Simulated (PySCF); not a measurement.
# C2DyO4 at 2 levels of theory: results, times and hardware

C2DyO4 has 7 atoms, and is taken here with a charge of +2 and with spin multiplicity 1. A run at the ωB97X level (114 basis functions) took 12 s in PySCF, on 2 threads of an Intel Xeon Platinum 8488C (Sapphire Rapids), building on an earlier run. Every run below took under a minute.

Neighbour distances: Dy–O 1.88 Å, Dy–C 2.95 Å, C–O 1.15 to 1.48 Å, C–C 1.57 Å. Single points with forces, run with PySCF 2.14.0. Settings: Dy lcecp-2-SVP with ECP54, O def2-SVP, C def2-SVP (114 functions); density fitting; 8 f electrons in the core, outside the multiplicity; started from an earlier run. Each run used 2 threads of an Intel Xeon Platinum 8488C (Sapphire Rapids).
- BLYP: 10 s; energy −420.09922 hartree, HOMO–LUMO gap 1.92 eV
- ωB97X: 12 s; energy −420.03265 hartree, HOMO–LUMO gap 8.56 eV

No ratio is drawn from the two times, because of a start from an earlier run.

The ωB97X run was launched with `OMP_NUM_THREADS=2 python run.py`.

Each time is the wall time of a single run on a shared host, where other jobs can slow it. The results hold for the settings shown, and need not be converged.
